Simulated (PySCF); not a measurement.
# C2H3F3N at 2 levels of theory: results, times and hardware

C2H3F3N (SMILES [NH]CC(F)(F)F) has 9 atoms, and is taken here as neutral and with spin multiplicity 2. A run at the PBE0-D3(BJ)/def2-TZVP level (204 basis functions) took 25 s in PySCF, on 1 thread of an Intel Xeon at 2.7 GHz. Every run below took under a minute.

Neighbour distances include: C–F 1.33 to 1.34 Å, C–N 1.42 Å, C–C 1.51 Å, N–H 1.03 Å. Single point, run with PySCF 2.14.0 (with in-house routines). Settings: def2-TZVP (204 functions); unrestricted; density fitting. PBE0-D3(BJ) took 25 s on 1 thread of an Intel Xeon at 2.7 GHz. Result: energy −431.99814 hartree, dipole 0.97 D.

Neighbour distances include: C–F 1.33 to 1.34 Å, C–N 1.42 Å, C–C 1.51 Å, N–H 1.03 Å. Single point, computed with PySCF 2.14.0 (with in-house routines). Settings: def2-TZVP (204 functions); unrestricted; density fitting. M06-2X took 44 s on 1 thread of an Arm Neoverse V2. Result: energy −432.26919 hartree, dipole 1.00 D.

Each time is the wall time of a single run on a shared host, where other jobs can slow it. The results hold for the settings shown, and need not be converged.
